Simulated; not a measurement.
# In12N12: results and run times by method

In12N12 has 24 atoms, and is taken here with a charge of −1 and with spin multiplicity 2. A run at the PBE0-D4/def2-SVP level (480 basis functions) finished in 19 s, on one NVIDIA H100 GPU and 2 threads of an AMD EPYC 7R13 (Zen 3). Every run below took under a minute.

Neighbour distances: In–In 2.97 to 3.55 Å, In–N 2.08 to 2.41 Å. Single points, run with an electronic-structure code. Settings: def2-SVP (480 functions); unrestricted; no search from other starts; density fitting; core potential. Each one ran with one NVIDIA H100 GPU and 2 threads of an AMD EPYC 7R13 (Zen 3).
- BLYP-D4 (started from an earlier run): 9.0 s; energy −2937.64071 hartree
- PBE-D4 (started from an earlier run): 8.0 s; energy −2937.57858 hartree
- PBE0-D4: 19 s; energy −2937.41932 hartree

No ratio to PBE-D4 is drawn for PBE0-D4, since the runs differ in settings.

The PBE0-D4 run was launched with `dft run in.yaml --threads 2 --pin off --events-out ev --progress --plain --max-ram 22528MiB --backend cuda --devices 0, --max-vram 18GiB`.

Each time is the wall time of a single run on a host shared with other jobs, which makes it rough. Other jobs may have used the GPU too. The program was a development build of December 2026, and later builds may differ in speed. Results belong to these settings; their convergence is not shown here.
